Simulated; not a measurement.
# Timings for CH2MgOS: r²SCAN, CCSD(T) and more

CH2MgOS has 6 atoms, and is taken here as neutral and with spin multiplicity 1. A run at the CCSD(T)/def2-TZVPP level (164 basis functions) took 63 s, on 2 threads of an Intel Xeon at 2.5 GHz (Skylake/Cascade Lake). Every run below took under five minutes.

Neighbour distances include: Mg–S 2.52 Å, C–S 1.71 Å, Mg–O 2.05 Å, Mg–C 2.54 Å. Single points, computed with an electronic-structure code. Hardware for each run: 2 threads of an Intel Xeon at 2.5 GHz (Skylake/Cascade Lake).

| Method | Basis | Energy (hartree) | Correlation energy (hartree) | HOMO–LUMO gap (eV) | Dipole (D) | Wall time | Notes |
| --- | --- | --- | --- | --- | --- | --- | --- |
| PBE0 | def2-TZVPD (176 functions) | −712.53911 | – | 5.73 | 1.35 | 9.6 s | also forces |
| CCSD(T) | def2-TZVPP (164 functions) | −711.96550 | −0.82230 | – | – | 63 s | 8 frozen orbitals |

No ratio is drawn from the two times, since the runs differ in settings.

Another geometry was used too. Neighbour distances include: Mg–S 2.45 Å, C–S 1.66 Å, Mg–O 1.93 Å, Mg–C 2.42 Å. Single point, computed with an electronic-structure code. Settings: def2-SVP (74 functions); no search from other starts. r²SCAN-D4 took 2.0 s on 2 threads of an Intel Xeon at 2.5 GHz (Skylake/Cascade Lake). Result: energy −712.45309 hartree, HOMO–LUMO gap 4.18 eV.

The CCSD(T)/def2-TZVPP run was launched with `dft run input.yaml --threads 2 --pin off --max-ram 4350MiB --events-out events.jsonl --progress --plain --runs-dir runs`.

Times are wall-clock times, each measured once on a host shared with other jobs, which makes it rough. The program was a development build of December 2026, and later builds may differ in speed. Unless noted, its times include a search for a lower state from other starts. Results belong to these settings; their convergence is not shown here.
